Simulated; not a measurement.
# Pt25: results and run times by method

The system is a slab of composition Pt25. A run at the r²SCAN level (25 atoms, 3×14×1 k mesh) needed 2.8 min, on 4 threads of an Intel Xeon 6975P-C (Granite Rapids). Every run below took under five minutes.

Cell: 25 atoms, edges of 11.429, 2.772 and 26.409 Å, angles of 90°. Single points, computed with an electronic-structure code. Settings: a 3×14×1 k mesh; no spin polarisation. Each one ran with 4 threads of an Intel Xeon 6975P-C (Granite Rapids).
- LDA (plane waves to 420 eV with PAW): 57 s; no gap
- r²SCAN (plane waves to 500 eV with PAW; also fields on a grid): 2.8 min; no gap

No ratio is drawn from the two times, since the runs differ in settings.

The r²SCAN run was launched with `dft run input.yaml --threads 4 --pin off --max-ram 11776MiB --backend cpu --events-out ev --progress --plain --runs-dir out`.

Times are wall-clock times, each measured once on a shared host, where other jobs can slow it. The times of the program are those of a development build of December 2026. Results belong to these settings; their convergence is not shown here.
